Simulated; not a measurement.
# What revPBE and PBE0 cost for GaH3BrCl

GaH3BrCl has 6 atoms, and is taken here as neutral and with spin multiplicity 1. A geometry optimisation at the PBE0/def2-SVP level (97 basis functions) needed 31 s, on 2 threads of an Arm Neoverse V1.

Neighbour distances at the start: Ga–Br 2.40 Å, Ga–H 1.55 Å, Cl–H 1.33 Å. No bond of normal length joins GaH2Br and HCl, which come within 2.75 Å. Geometry optimisation, computed with an electronic-structure code. Settings: def2-SVP (97 functions). PBE0 took 31 s on 2 threads of an Arm Neoverse V1. Result: energy −4959.65330 hartree, dipole 1.55 D.

Neighbour distances at the start: Ga–Br 2.41 Å, Ga–H 1.57 Å, Cl–H 1.34 Å. No bond of normal length joins GaH2Br and HCl, which come within 2.75 Å. Geometry optimisation, run with an electronic-structure code. Settings: def2-SVP (97 functions). revPBE-D4 took 19 s on 2 threads of an Intel Xeon Platinum 8259CL (Cascade Lake). Result: energy −4959.92111 hartree, dipole 1.26 D.

The PBE0 run was launched with `dft run input.yaml --threads 2 --pin off --max-ram 3072MiB --backend cpu --events-out ev --progress --plain --runs-dir out`.

Each time is the wall time of a single run on a shared host, where other jobs can slow it. The times of the program are those of a development build of December 2026. Unless noted, its times include a search for a lower state from other starts. Results belong to these settings; their convergence is not shown here.
